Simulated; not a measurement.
How long does r²SCAN take for CH4BeO?

CH4BeO has 7 atoms, and is taken here as neutral and with spin multiplicity 1. A run at the r²SCAN-D4/def2-SVP level (57 basis functions) took 3.6 s, on 1 thread of an AMD EPYC (Zen 3).

Neighbour distances: C–O 1.30 Å, Be–O 1.40 Å, C–H 1.08 Å. No bond of normal length joins CH2BeO, H and H, which come within 0.78 Å. Single points, computed with an electronic-structure code. Hardware for each run: 1 thread of an AMD EPYC (Zen 3).

Method     Basis                    Energy (hartree)  Wall time  Notes
r²SCAN-D4  def2-SVP (57 functions)  −130.14798        3.6 s      no search from other starts
HF         STO-3G (19 functions)    −127.79358        0.52 s

No cost ratio is given, since the runs differ in settings.

The r²SCAN-D4/def2-SVP run was launched with:
    dft run input.yaml --threads 1 --pin off --max-ram 2610MiB --events-out events.jsonl --progress --plain --runs-dir runs

Each time is the wall time of a single run on a shared host, where other jobs can slow it. The times of the program are those of a development build of December 2026. Unless noted, its times include a search for a lower state from other starts. The results hold for the settings shown, and need not be converged.
